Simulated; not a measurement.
Timings for BaTe3: PBEsol and r²SCAN

The system is a periodic cell of composition BaTe3. A relaxation of cell and atoms at the r²SCAN+rVV10 level (8 atoms, 4×4×4 k mesh) took 3.7 min, on 4 threads of an Arm Neoverse V1. Every run below took under five minutes.

Starting cell: 8 atoms, space group P-1, edges of 7.377, 6.212 and 6.523 Å, angles of 73.8°, 80.4° and 78.6°, 34.92 Å³ per atom. Relaxation of cell and atoms, computed with an electronic-structure code. Settings: plane waves to 500 eV with PAW; a 4×4×4 k mesh; no spin polarisation. r²SCAN+rVV10 took 3.7 min on 4 threads of an Arm Neoverse V1. Result: relaxed volume 36.37 Å³/atom, no gap.

Starting cell: 8 atoms, space group P1, edges of 7.302, 6.240 and 6.724 Å, angles of 72.4°, 80° and 79°, 35.56 Å³ per atom. Relaxation of cell and atoms, run with an electronic-structure code. Settings: plane waves to 420 eV with PAW; a 4×4×4 k mesh; no spin polarisation. PBEsol took 3.4 min on 4 threads of an Arm Neoverse V1. Result: relaxed volume 34.94 Å³/atom, no gap.

The r²SCAN+rVV10 run was launched with:
    dft run input.yaml --threads 4 --pin off --max-ram 4608MiB --backend cpu --events-out ev --progress --plain --runs-dir out

Each time is the wall time of a single run on a shared host, where other jobs can slow it. The program was a development build of December 2026, and later builds may differ in speed. The results hold for the settings shown, and need not be converged.
